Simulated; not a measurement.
# The cost of calculations on PdCu12

PdCu12 has 13 atoms, and is taken here with a charge of +1 and with spin multiplicity 2. A run at the RPA@PBE/def2-SVP level (403 basis functions) needed 19 s, on one NVIDIA H100 GPU and 2 threads of an AMD EPYC 7R13 (Zen 3), building on an earlier run. Every run below took under a minute.

Neighbour distances: Pd–Cu 2.51 to 2.67 Å, Cu–Cu 2.35 to 2.58 Å. Single points, computed with an electronic-structure code. Settings: unrestricted; no search from other starts; core potential; started from an earlier run. Hardware for each run: one NVIDIA H100 GPU and 2 threads of an AMD EPYC 7R13 (Zen 3).

| Method | Basis | Energy (hartree) | Correlation energy (hartree) | Wall time | Notes |
| --- | --- | --- | --- | --- | --- |
| PBE-D4 | def2-SVP (403 functions) | −19808.78695 | – | 11 s | density fitting |
| r²SCAN-D4 | def2-TZVP (580 functions) | −19814.46984 | – | 17 s | density fitting |
| B3LYP-D4 | def2-TZVP (580 functions) | −19815.14025 | – | 17 s | density fitting |
| PBE0-D4 | def2-SVP (403 functions) | −19808.68775 | – | 18 s | density fitting |
| MP2 | def2-SVP (403 functions) | −19795.90310 | −4.50397 | 19 s | 108 frozen orbitals |
| RPA@PBE | def2-SVP (403 functions) | −19796.54029 | −5.69189 | 19 s | 108 frozen orbitals |

No ratio to PBE-D4/def2-SVP is drawn for the higher levels, because of different settings or a start from an earlier run.

The RPA@PBE/def2-SVP run was launched with `dft run in.yaml --threads 2 --pin off --events-out ev --progress --plain --max-ram 32768MiB --backend cuda --devices 0, --max-vram 18GiB`.

Each time is the wall time of a single run on a shared host, where other jobs can slow it. Other jobs may have used the GPU too. The program was a development build of December 2026, and later builds may differ in speed. The results hold for the settings shown, and need not be converged.
